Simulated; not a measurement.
# Timings for SiNH2OIBr: r²SCAN, CCSD(T) and more

SiNH2OIBr (SMILES Br[Si]1(I)[NH2+]O1) has 7 atoms, and is taken here with a charge of +1 and with spin multiplicity 1. A run at the CCSD(T)/def2-SVP level (114 basis functions) needed 25 s, on 2 threads of an Arm Neoverse V1.

Neighbour distances include: Si–I 2.36 Å, Si–Br 2.15 Å, Si–O 1.69 Å, Si–N 1.87 Å. Single points, run with an electronic-structure code. Settings: core potential. Each one ran with 2 threads of an Arm Neoverse V1.
- PBE0 (def2-TZVPD, 254 functions; also forces): 18 s; energy −3291.85027 hartree, HOMO–LUMO gap 6.08 eV
- MP2 (def2-TZVPP, 230 functions; 20 frozen orbitals): 10 s; energy −3289.67205 hartree, correlation energy −1.31650 hartree
- CCSD(T) (def2-SVP, 114 functions; 20 frozen orbitals): 25 s; energy −3288.58131 hartree, correlation energy −0.83367 hartree

No ratio to PBE0/def2-TZVPD is drawn for MP2/def2-TZVPP or CCSD(T)/def2-SVP, since the runs differ in settings.

Another geometry was used too. Neighbour distances include: Si–I 2.40 Å, Si–Br 2.15 Å, Si–O 1.63 Å, Si–N 1.90 Å. Single point, run with an electronic-structure code. Settings: def2-SVP (114 functions); no search from other starts; core potential. r²SCAN-D4 took 3.6 s on 2 threads of an Arm Neoverse V1. Result: energy −3291.81607 hartree.

The CCSD(T)/def2-SVP run was launched with `dft run input.yaml --threads 2 --pin off --max-ram 4350MiB --events-out events.jsonl --progress --plain --runs-dir runs`.

Each time is the wall time of a single run on a shared host, where other jobs can slow it. The times of the program are those of a development build of December 2026. Unless noted, its times include a search for a lower state from other starts. Results belong to these settings; their convergence is not shown here.
